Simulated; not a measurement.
# Timings for C4H7GeNO: r²SCAN, CCSD(T) and more

C4H7GeNO (SMILES [GeH3][O]c1ccc[nH]1) has 14 atoms, and is taken here as neutral and with spin multiplicity 1. A run at the CCSD(T)/def2-SVP level (151 basis functions) took 34 s, on 4 threads of an Arm Neoverse V2.

Neighbour distances include: Ge–O 1.80 Å, C–O 1.34 Å, C–N 1.36 to 1.38 Å, C–C 1.37 to 1.43 Å. Single points, run with an electronic-structure code. Each one ran with 4 threads of an Arm Neoverse V2.

| Method | Basis | Energy (hartree) | Correlation energy (hartree) | Wall time | Notes |
| --- | --- | --- | --- | --- | --- |
| MP2 | def2-TZVPP (332 functions) | −2361.65956 | −1.33249 | 7.5 s | 15 frozen orbitals |
| CCSD(T) | def2-SVP (151 functions) | −2360.91984 | −1.18093 | 34 s | 15 frozen orbitals |

No ratio is drawn from the two times, since the runs differ in settings.

Another geometry was used too. Neighbour distances include: Ge–O 1.75 Å, C–O 1.35 Å, C–N 1.36 to 1.37 Å, C–C 1.36 to 1.41 Å. Single point, computed with an electronic-structure code. Settings: def2-SVP (151 functions); no search from other starts. r²SCAN-D4 took 1.8 s on 4 threads of an Arm Neoverse V2. Result: energy −2362.96396 hartree.

The CCSD(T)/def2-SVP run was launched with `dft run input.yaml --threads 4 --pin off --max-ram 7830MiB --events-out events.jsonl --progress --plain --runs-dir runs`.

Each time is the wall time of a single run on a shared host, where other jobs can slow it. The times of the program are those of a development build of December 2026. Unless noted, its times include a search for a lower state from other starts. The results hold for the settings shown, and need not be converged.
